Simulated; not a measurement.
# Timings for C2H3OZn: HF and r²SCAN

C2H3OZn (SMILES C=[C](O)[Zn]) has 7 atoms, and is taken here as neutral and with spin multiplicity 2. A run at the r²SCAN-D4/def2-SVP level (88 basis functions) took 2.9 s, on 2 threads of an Arm Neoverse V2.

Neighbour distances include: Zn–C 2.16 Å, C–O 1.39 Å, C–C 1.33 Å, O–H 0.96 Å. Single points, computed with an electronic-structure code. Settings: unrestricted. Hardware for each run: 2 threads of an Arm Neoverse V2.
- r²SCAN-D4 (def2-SVP, 88 functions; no search from other starts): 2.9 s; energy −1932.07196 hartree
- HF (STO-3G, 36 functions): 2.6 s; energy −1907.77055 hartree

No cost ratio is given, since the runs differ in settings. ⟨S²⟩ of the unrestricted determinant reaches 2.05, against 0.75 for a pure spin state.

The r²SCAN-D4/def2-SVP run was launched with `dft run input.yaml --threads 2 --pin off --max-ram 4350MiB --events-out events.jsonl --progress --plain --runs-dir runs`.

Each time is the wall time of a single run on a shared host, where other jobs can slow it. The program was a development build of December 2026, and later builds may differ in speed. Unless noted, its times include a search for a lower state from other starts. Results belong to these settings; their convergence is not shown here.
